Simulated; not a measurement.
# What PBE0 and B2GP-PLYP cost for SeS

SeS has 2 atoms, and is taken here with a charge of −1 and with spin multiplicity 2. A run at the B2GP-PLYP/def2-TZVPD level (103 basis functions) took 4.0 s, on 2 threads of an AMD EPYC 7R13 (Zen 3). Every run below took under a minute.

Neighbour distances at the start: Se–S 2.09 Å. Geometry optimisation, computed with an electronic-structure code. Settings: def2-TZVPD (103 functions); unrestricted. PBE0 took 14 s on 1 thread of an Intel Xeon Platinum 8488C (Sapphire Rapids). Result: energy −2799.39458 hartree.

Another geometry was used too. Neighbour distances: Se–S 1.95 Å. The geometry need not be a minimum. Single point with forces, run with an electronic-structure code. Settings: def2-TZVPD (103 functions); unrestricted. B2GP-PLYP (14 frozen orbitals) took 4.0 s on 2 threads of an AMD EPYC 7R13 (Zen 3). Result: energy −2799.11270 hartree.

The B2GP-PLYP run was launched with `dft run in.yaml --threads 2 --pin off --events-out ev --progress --plain --max-ram 32768MiB --backend cpu`.

Each time is the wall time of a single run on a host shared with other jobs, which makes it rough. The program was a development build of December 2026, and later builds may differ in speed. Unless noted, its times include a search for a lower state from other starts. Results belong to these settings; their convergence is not shown here.
